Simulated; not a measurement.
# Timings for Sr3O2: PBE, B3LYP and more

Sr3O2 has 5 atoms, and is taken here as neutral and with spin multiplicity 3, which need not be its ground state. A run at the B3LYP-D4/def2-TZVP level (161 basis functions) finished in 2.5 s, on 4 threads of an AMD EPYC 9R45 (Zen 5), building on an earlier run.

Neighbour distances: Sr–Sr 3.38 to 3.98 Å, Sr–O 2.15 to 2.32 Å. Single points, computed with an electronic-structure code. Settings: def2-TZVP (161 functions); unrestricted; no search from other starts; core potential; started from an earlier run. Hardware for each run: 4 threads of an AMD EPYC 9R45 (Zen 5).
- PBE-D4: 1.6 s; energy −242.65377 hartree
- r²SCAN-D4: 6.5 s; energy −242.77099 hartree
- B3LYP-D4: 2.5 s; energy −242.83404 hartree
- PBE0-D4: 2.2 s; energy −242.61172 hartree
- ωB97X-V: 15 s; energy −242.67978 hartree

No ratio to PBE-D4 is drawn for the higher levels, because of a start from an earlier run.

The B3LYP-D4 run was launched with `dft run in.yaml --threads 4 --pin off --events-out ev --progress --plain --max-ram 4787MiB`.

Times are wall-clock times, each measured once on a shared host, where other jobs can slow it. The program was a development build of December 2026, and later builds may differ in speed. The results hold for the settings shown, and need not be converged.
